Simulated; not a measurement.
# Timings for CH4SiSn: PBE0 and B3LYP

CH4SiSn (SMILES C#[Si][SnH3]) has 7 atoms, and is taken here as neutral and with spin multiplicity 1. A geometry optimisation at the B3LYP-D4/def2-TZVP level (142 basis functions) took 78 s, on 2 threads of an Arm Neoverse V2.

Neighbour distances at the start: Sn–Si 2.51 Å, Si–C 1.70 Å, Sn–H 1.70 to 1.71 Å, C–H 1.08 Å. Geometry optimisations, run with an electronic-structure code. Settings: def2-TZVP (142 functions); core potential.

| Method | Energy (hartree) | Dipole (D) | Wall time | Hardware |
| --- | --- | --- | --- | --- |
| B3LYP-D4 | −544.33207 | 0.40 | 78 s | 2 threads, Arm Neoverse V2 |
| PBE0-D4 | −544.05875 | 0.33 | 93 s | 2 threads, Arm Neoverse V1 |

No ratio is drawn from the two times, since the runs differ in hardware and settings.

The B3LYP-D4 run was launched with `dft run input.yaml --threads 2 --pin off --max-ram 3072MiB --backend cpu --events-out ev --progress --plain --runs-dir out`.

Each time is the wall time of a single run on a shared host, where other jobs can slow it. The program was a development build of December 2026, and later builds may differ in speed. Unless noted, its times include a search for a lower state from other starts. The results hold for the settings shown, and need not be converged.
